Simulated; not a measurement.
# Timings for GaAlSiH2O: HF and r²SCAN

GaAlSiH2O has 6 atoms, and is taken here with a charge of +1 and with spin multiplicity 2. A run at the r²SCAN-D4/def2-SVP level (92 basis functions) finished in 4.8 s, on 2 threads of an Arm Neoverse V2. Every run below took under ten seconds.

Neighbour distances include: Ga–O 1.94 Å, Al–Si 2.46 Å, Al–O 1.64 Å, Si–H 1.49 Å. Single points, run with an electronic-structure code. Settings: unrestricted. Hardware for each run: 2 threads of an Arm Neoverse V2.

| Method | Basis | Energy (hartree) | Wall time | Notes |
| --- | --- | --- | --- | --- |
| r²SCAN-D4 | def2-SVP (92 functions) | −2532.36351 | 4.8 s | no search from other starts |
| HF | STO-3G (43 functions) | −2500.42318 | 7.2 s |  |

No ratio is drawn from the two times, since the runs differ in settings. ⟨S²⟩ of the unrestricted determinant reaches 1.76, against 0.75 for a pure spin state.

The r²SCAN-D4/def2-SVP run was launched with `dft run input.yaml --threads 2 --pin off --max-ram 4350MiB --events-out events.jsonl --progress --plain --runs-dir runs`.

Times are wall-clock times, each measured once on a shared host, where other jobs can slow it. The program was a development build of December 2026, and later builds may differ in speed. Unless noted, its times include a search for a lower state from other starts. The results hold for the settings shown, and need not be converged.
